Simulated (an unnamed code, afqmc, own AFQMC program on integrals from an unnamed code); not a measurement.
# MoNH2: results and run times by method

MoNH2 has 4 atoms, and is taken here with a charge of +1 and with spin multiplicity 3, which need not be its ground state. A run at the CCSDT(Q)/def2-TZVP level (83 basis functions) finished in 85 s in the unnamed code, on one NVIDIA H100 GPU and 1 thread of an AMD EPYC 7R13 (Zen 3).

Neighbour distances: Mo–N 1.85 Å, N–H 1.02 Å. Single points, run with the unnamed code. Settings: core potential.

| Method | Basis | Energy (hartree) | Correlation energy (hartree) | Wall time | Hardware | Notes |
| --- | --- | --- | --- | --- | --- | --- |
| PBE | def2-SVP (55 functions) | −123.70051 | – | 25 s | 1 thread, Arm Neoverse V1 | unrestricted |
| r²SCAN | def2-SVP (55 functions) | −123.74881 | – | 2.2 min | 1 thread, Arm Neoverse V1 | unrestricted |
| HF | def2-SVP (55 functions) | −122.81411 | – | 10 s | 1 thread, Arm Neoverse V1 | unrestricted |
| B3LYP | def2-SVP (55 functions) | −123.76671 | – | 31 s | 1 thread, Arm Neoverse V1 | unrestricted |
| PBE0 | def2-SVP (55 functions) | −123.66944 | – | 25 s | 1 thread, Arm Neoverse V1 | unrestricted |
| ωB97M-V | def2-SVP (55 functions) | −123.62280 | – | 2.1 min | 1 thread, Arm Neoverse V1 | unrestricted |
| B2PLYP | def2-SVP (55 functions) | −123.49839 | – | 34 s | 1 thread, Arm Neoverse V1 | 5 frozen orbitals; unrestricted |
| MP2 | def2-SVP (55 functions) | −123.05131 | −0.26431 | 8.5 s | 1 thread, Arm Neoverse V1 | 5 frozen orbitals; restricted open-shell |
| RPA@PBE | def2-SVP (55 functions) | −123.23332 | −0.45546 | 27 s | 1 thread, Arm Neoverse V1 | 5 frozen orbitals; unrestricted |
| CCSD(T) | def2-SVP (55 functions) | −123.08567 | −0.29866 | 55 s | 1 thread, Arm Neoverse V1 | 5 frozen orbitals; restricted open-shell |
| CCSDT(Q) | def2-SVP (55 functions) | −123.08875 | −0.30175 | 3.9 min | 1 thread, Arm Neoverse V1 | 5 frozen orbitals; restricted open-shell |
| CCSDT(Q) | def2-TZVP (83 functions) | −123.22507 | −0.35205 | 85 s | 1 × NVIDIA H100 + 1 thread, AMD EPYC 7R13 (Zen 3) | 5 frozen orbitals; restricted open-shell |

No ratio to PBE/def2-SVP is drawn for the higher levels, because of different hardware or settings or searches for a lower state. ⟨S²⟩ of the unrestricted determinant reaches 3.11, against 2.00 for a pure spin state. CCSDT(Q)/def2-SVP lies 3.08 millihartree below CCSD(T)/def2-SVP.

The geometry is the same as above. Single point, computed with afqmc (an in-house AFQMC program). Settings: def2-TZVP (83 functions); restricted open-shell; 12 correlated electrons; integrals made beforehand. AFQMC/HF (phaseless, with the HF trial state; statistical error 1.02 millihartree) result: energy −123.22229 hartree.

The CCSDT(Q)/def2-TZVP run was launched with `dft run in.yaml --threads 1 --pin off --events-out ev --progress --plain --max-ram 16896MiB --backend cuda --devices 0, --max-vram 18GiB`.

Times are wall-clock times, each measured once on a host shared with other jobs, which makes it rough. Other jobs may have used the GPU too. The unnamed code was a development build of December 2026, and later builds may differ in speed. Unless noted, its times include a search for a lower state from other starts. The results hold for the settings shown, and need not be converged.
